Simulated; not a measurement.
# How long does CCSDT(Q) take for NbN?

NbN has 2 atoms, and is taken here with a charge of +1 and with spin multiplicity 4, which need not be its ground state. A run at the CCSDT(Q)/def2-SVP level (45 basis functions) needed 2.3 min, on 1 thread of an Intel Xeon at 2.5 GHz. Every run below took under five minutes.

Neighbour distances: Nb–N 1.64 Å. Single points, computed with an electronic-structure code. Settings: def2-SVP (45 functions); unrestricted; core potential. Each run used 1 thread of an Intel Xeon at 2.5 GHz.

| Method | Energy (hartree) | Correlation energy (hartree) | Wall time | Notes |
| --- | --- | --- | --- | --- |
| PBE | −111.19136 | – | 26 s |  |
| r²SCAN | −111.22894 | – | 45 s |  |
| HF | −110.40106 | – | 15 s |  |
| B3LYP | −111.24659 | – | 9.0 s |  |
| PBE0 | −111.15936 | – | 9.1 s |  |
| ωB97M-V | −111.12597 | – | 38 s |  |
| B2PLYP | −111.01426 | – | 24 s | 5 frozen orbitals |
| RPA@PBE | −110.74843 | −0.37117 | 37 s | 5 frozen orbitals |
| CCSD(T) | −110.64701 | −0.24595 | 65 s | 5 frozen orbitals |
| CCSDT(Q) | −110.64925 | −0.24819 | 2.3 min | 5 frozen orbitals |

No ratio to PBE is drawn for the higher levels, because of searches for a lower state. CCSDT(Q) lies 2.24 millihartree below CCSD(T). A busy host probably lengthened several of these runs.

The CCSDT(Q) run was launched with `dft run in.yaml --threads 1 --pin off --events-out ev --progress --plain --max-ram 2393MiB`.

Times are wall-clock times, each measured once on a host shared with other jobs, which makes it rough. The program was a development build of December 2026, and later builds may differ in speed. Unless noted, its times include a search for a lower state from other starts. Results belong to these settings; their convergence is not shown here.
